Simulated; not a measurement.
# How long does PBE0 take for InPBr3F3?

InPBr3F3 has 8 atoms, and is taken here with a charge of +1 and with spin multiplicity 2. A run at the PBE0-D4/def2-SVP level (182 basis functions) took 35 s, on 4 threads of an Intel Xeon at 2.5 GHz. Every run below took under a minute.

Neighbour distances: In–Br 2.49 Å, In–P 2.91 Å, P–F 1.58 Å. Single points, run with an electronic-structure code. Settings: def2-SVP (182 functions); unrestricted; no search from other starts; core potential. Hardware for each run: 4 threads of an Intel Xeon at 2.5 GHz.
- PBE-D4 (started from an earlier run): 25 s; energy −8550.52290 hartree
- PBE0-D4: 35 s; energy −8550.78729 hartree
- r²SCANh-D4 (started from an earlier run): 51 s; energy −8551.95194 hartree

No ratio to PBE-D4 is drawn for PBE0-D4 or r²SCANh-D4, because of different settings or a start from an earlier run.

The PBE0-D4 run was launched with `dft run in.yaml --threads 4 --pin off --events-out ev --progress --plain --max-ram 4787MiB`.

Times are wall-clock times, each measured once on a shared host, where other jobs can slow it. The program was a development build of December 2026, and later builds may differ in speed. The results hold for the settings shown, and need not be converged.
